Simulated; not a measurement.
# What MP2 and CCSD(T) cost for CH6B2Zn

CH6B2Zn has 10 atoms, and is taken here as neutral and with spin multiplicity 1. A run at the CCSD(T)/def2-SVP level (103 basis functions) took 14 s, on 2 threads of an Arm Neoverse V1. Every run below took under a minute.

Neighbour distances include: Zn–B 2.13 to 2.31 Å, B–C 1.58 Å, B–B 1.71 Å, C–H 1.11 to 1.12 Å. Single points, computed with an electronic-structure code. Hardware for each run: 2 threads of an Arm Neoverse V1.
- MP2 (def2-TZVPP, 241 functions; 8 frozen orbitals): 6.9 s; energy −1869.73710 hartree, correlation energy −1.24426 hartree
- CCSD(T) (def2-SVP, 103 functions; 8 frozen orbitals): 14 s; energy −1868.90870 hartree, correlation energy −0.75506 hartree

No cost ratio is given, since the runs differ in settings.

The CCSD(T)/def2-SVP run was launched with `dft run input.yaml --threads 2 --pin off --max-ram 4350MiB --events-out events.jsonl --progress --plain --runs-dir runs`.

Each time is the wall time of a single run on a host shared with other jobs, which makes it rough. The program was a development build of December 2026, and later builds may differ in speed. Unless noted, its times include a search for a lower state from other starts. Results belong to these settings; their convergence is not shown here.
